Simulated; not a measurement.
# The cost of calculations on Na4Au

The system is a periodic cell of composition Na4Au. A run at the r²SCAN level (5 atoms, 8×8×8 k mesh) took 5.7 min, on 1 thread of an Intel Xeon Platinum 8375C (Ice Lake).

Cell: 5 atoms, edges of 5.912, 5.912 and 6.419 Å, angles of 123.1°, 123.1° and 72.2°, 31.47 Å³ per atom. Single points with forces, stress, bands on a path, DOS, Bader charges and populations, run with an electronic-structure code. Settings: an 8×8×8 k mesh; no spin polarisation. Hardware for each run: 1 thread of an Intel Xeon Platinum 8375C (Ice Lake).
- PBE (plane waves to 420 eV with PAW; also fields on a grid): 3.3 min; no gap, pressure 0.0 GPa, largest force 0.006 eV/Å
- PBEsol (plane waves to 420 eV with PAW): 3.2 min; no gap, pressure −0.6 GPa, largest force 0.020 eV/Å
- r²SCAN (plane waves to 500 eV with PAW): 5.7 min; no gap, pressure −0.4 GPa, largest force 0.034 eV/Å

No ratio to PBE is drawn for r²SCAN, since the runs differ in settings.

The r²SCAN run was launched with `dft run input.yaml --threads 1 --pin off --max-ram 3072MiB --backend cpu --events-out ev --progress --plain --runs-dir out`.

Times are wall-clock times, each measured once on a host shared with other jobs, which makes it rough. The program was a development build of December 2026, and later builds may differ in speed. Results belong to these settings; their convergence is not shown here.
